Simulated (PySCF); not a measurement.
# How long does B3LYP take for DyI4?

DyI4 has 5 atoms, and is taken here as neutral and with spin multiplicity 1. A run at the B3LYP level (134 basis functions) needed 26 s in PySCF, on 4 threads of an Intel Xeon at 2.5 GHz (Skylake/Cascade Lake), building on an earlier run. Every run below took under a minute.

Neighbour distances: Dy–I 2.73 Å. Single points with forces, run with PySCF 2.14.0. Settings: Dy lcecp-2-SVP with ECP54, I def2-SVP with ECP28 (134 functions); density fitting; 8 f electrons in the core, outside the multiplicity; started from an earlier run. Each run used 4 threads of an Intel Xeon at 2.5 GHz (Skylake/Cascade Lake).

| Method | Energy (hartree) | HOMO–LUMO gap (eV) | Wall time |
| --- | --- | --- | --- |
| B3LYP | −1235.49661 | 4.63 | 26 s |
| CAM-B3LYP | −1235.06499 | 7.12 | 38 s |

No cost ratio is given, because of a start from an earlier run.

The B3LYP run was launched with `OMP_NUM_THREADS=4 python run.py`.

Each time is the wall time of a single run on a shared host, where other jobs can slow it. Results belong to these settings; their convergence is not shown here.
